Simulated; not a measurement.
# What r²SCAN and PBE0 cost for CH2BSSi

CH2BSSi has 6 atoms, and is taken here with a charge of +1 and with spin multiplicity 3, which need not be its ground state. A run at the PBE0/def2-TZVPD level (181 basis functions) needed 13 s, on 1 thread of an Arm Neoverse V2. Every run below took under a minute.

Neighbour distances include: Si–S 2.27 Å, C–S 2.05 Å, B–S 1.85 Å, Si–C 1.89 Å. Single point, computed with an electronic-structure code. Settings: def2-TZVPD (181 functions); unrestricted. PBE0 took 13 s on 1 thread of an Arm Neoverse V2. Result: energy −751.12262 hartree.

Another geometry was used too. Neighbour distances include: Si–S 2.42 Å, C–S 1.95 Å, B–S 1.76 Å, Si–C 1.88 Å. Single point, run with an electronic-structure code. Settings: def2-SVP (74 functions); unrestricted; no search from other starts. r²SCAN-D4 took 4.2 s on 1 thread of an Arm Neoverse V2. Result: energy −751.05749 hartree.

The PBE0/def2-TZVPD run was launched with `dft run input.yaml --threads 1 --pin off --max-ram 2610MiB --events-out events.jsonl --progress --plain --runs-dir runs`.

Times are wall-clock times, each measured once on a shared host, where other jobs can slow it. The program was a development build of December 2026, and later builds may differ in speed. Unless noted, its times include a search for a lower state from other starts. The results hold for the settings shown, and need not be converged.
